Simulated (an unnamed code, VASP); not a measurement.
# Pm3Y at 2 levels of theory: results, times and hardware

The system is a crystal of composition Pm3Y. A run at the r²SCAN level (4 atoms, 8×8×8 k mesh) needed 13 min in the unnamed code, on 2 threads of an Arm Neoverse N1.

Cell: 4 atoms, space group I4/mmm, edges of 5.180, 5.180 and 6.271 Å, angles of 114.4°, 114.4° and 90°, 34.15 Å³ per atom. Single point with forces, stress, Bader charges, populations and fields on a grid, computed with the unnamed code. Settings: plane waves to 600 eV with PAW; an 8×8×8 k mesh; spin-polarised. r²SCAN took 13 min on 2 threads of an Arm Neoverse N1. Result: no gap, pressure 1.9 GPa, net moment 16.49 μB.

Another cell: 4 atoms, space group I4/mmm, edges of 6.342 Å, angles of 132.4°, 132.4° and 69.7°, 34.15 Å³ per atom. Single point with forces, stress and populations, computed with VASP 6.6.1. Settings: plane waves to 600 eV with PAW (Pm, Y_sv); an 8×8×8 k mesh; spin-polarised; PBE+U (U = 6 eV on Pm). Result: no gap, pressure 3.0 GPa, net moment 15.80 μB.

The r²SCAN run was launched with `dft run input.yaml --threads 2 --pin off --max-ram 4096MiB --backend cpu --events-out ev --progress --plain --runs-dir out`.

Each time is the wall time of a single run on a shared host, where other jobs can slow it. The times of the unnamed code are those of a development build of December 2026. With spin, its times can include a search for a lower state. Some runs may not have reached the lowest state. Results belong to these settings; their convergence is not shown here.
